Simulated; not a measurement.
Timings for PbCl2: LDA and r²SCAN

The system is a crystal of composition PbCl2. A relaxation of cell and atoms at the r²SCAN level (6 atoms, 4×4×6 k mesh) finished in 3.3 min, on 1 thread of an Arm Neoverse V1. Every run below took under five minutes.

Starting cell: 6 atoms, space group Pnnm, edges of 5.919, 6.145 and 3.932 Å, angles of 90°, 23.84 Å³ per atom. Relaxation of cell and atoms, computed with an electronic-structure code. Settings: plane waves to 500 eV with PAW; a 4×4×6 k mesh; no spin polarisation. r²SCAN took 3.3 min on 1 thread of an Arm Neoverse V1. Result: relaxed volume 32.72 Å³/atom, gap 3.54 eV.

Starting cell: 6 atoms, space group Pnnm, edges of 6.480, 6.372 and 4.308 Å, angles of 90°, 29.65 Å³ per atom. Relaxation of cell and atoms, run with an electronic-structure code. Settings: plane waves to 420 eV with PAW; a 4×4×6 k mesh; no spin polarisation. LDA took 42 s on 1 thread of an Arm Neoverse V1. Result: relaxed volume 29.74 Å³/atom, gap 2.96 eV.

The r²SCAN run was launched with:
    dft run input.yaml --threads 1 --pin off --max-ram 2560MiB --backend cpu --events-out ev --progress --plain --runs-dir out

Times are wall-clock times, each measured once on a shared host, where other jobs can slow it. The times of the program are those of a development build of December 2026. Gaps are read on the k mesh, which can miss the band edges. Results belong to these settings; their convergence is not shown here.
